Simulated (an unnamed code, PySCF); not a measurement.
The cost of calculations on C2F4O

C2F4O (SMILES FC1(F)OC1(F)F) has 7 atoms, and is taken here as neutral and with spin multiplicity 1. A run at the CCSD(T)/def2-TZVPP level (217 basis functions) needed 20 s in the unnamed code, on 4 threads of an Intel Xeon 6975P-C (Granite Rapids).

Neighbour distances: C–F 1.32 Å, C–O 1.39 Å, C–C 1.45 Å. Single points, computed with the unnamed code. Hardware for each run: 4 threads of an Intel Xeon 6975P-C (Granite Rapids).

Method        Basis                       Energy (hartree)  Correlation energy (hartree)  HOMO–LUMO gap (eV)  Dipole (D)  Wall time  Notes
BLYP-D4       def2-TZVPP (217 functions)  −550.95573        –                             8.99                –           0.95 s
revPBE-D4     def2-TZVPP (217 functions)  −550.84553        –                             9.12                –           0.95 s
B97M-V        def2-TZVPP (217 functions)  −550.84190        –                             9.98                –           3.3 s
r²SCAN-D4     def2-TZVPP (217 functions)  −550.77261        –                             10.07               0.54        2.2 s      also forces
CAM-B3LYP-D4  def2-TZVPP (217 functions)  −550.86291        –                             14.16               –           1.8 s
HSE06-D4      def2-TZVPP (217 functions)  −550.44851        –                             11.03               –           1.5 s
PBE0-D4       def2-TZVPP (217 functions)  −550.47105        –                             11.82               –           1.3 s
B2PLYP        def2-TZVPP (217 functions)  −550.68478        –                             –                   –           2.5 s      7 frozen orbitals
MP2           def2-QZVPP (399 functions)  −550.22483        −1.65806                      –                   –           8.5 s      7 frozen orbitals
RPA@PBE       def2-TZVPP (217 functions)  −550.71385        −2.26188                      –                   –           2.4 s      7 frozen orbitals
CCSD(T)       def2-TZVPP (217 functions)  −550.11995        −1.57679                      –                   –           20 s       7 frozen orbitals

On like hardware and at like settings, B2PLYP/def2-TZVPP took about 0.74 times as long as B97M-V/def2-TZVPP, RPA@PBE/def2-TZVPP about 0.73 times and CCSD(T)/def2-TZVPP about 6.0 times. A ratio under one can come from fewer iterations or a quieter host. No ratio to B97M-V/def2-TZVPP is drawn for MP2/def2-QZVPP, since the runs differ in settings.

Neighbour distances: C–F 1.32 Å, C–O 1.39 Å, C–C 1.45 Å. Single points with forces, computed with PySCF 2.14.0. Hardware for each run: 1 thread of an Intel Xeon Platinum 8488C (Sapphire Rapids).

Method  Basis                    Energy (hartree)  Correlation energy (hartree)  HOMO–LUMO gap (eV)  Dipole (D)  Notes
PBE     def2-SVP (98 functions)  −549.81621        –                             9.58                0.61
HF      def2-SVP (98 functions)  −547.86019        –                             22.05               0.86
PBE0    def2-SVP (98 functions)  −549.80768        –                             12.68               0.67
MP2     pcseg-1 (98 functions)   −549.29698        −1.16547                      –                   –           7 frozen orbitals

With matching settings and hardware, PBE0/def2-SVP took about as long as PBE/def2-SVP. No ratio to PBE/def2-SVP is drawn for MP2/pcseg-1, since the runs differ in settings.

The CCSD(T)/def2-TZVPP run was launched with:
    dft run in.yaml --threads 4 --pin off --events-out ev --progress --plain --max-ram 10444MiB

Each time is the wall time of a single run on a shared host, where other jobs can slow it. The unnamed code was a development build of December 2026, and later builds may differ in speed. Unless noted, its times include a search for a lower state from other starts. Results belong to these settings; their convergence is not shown here.
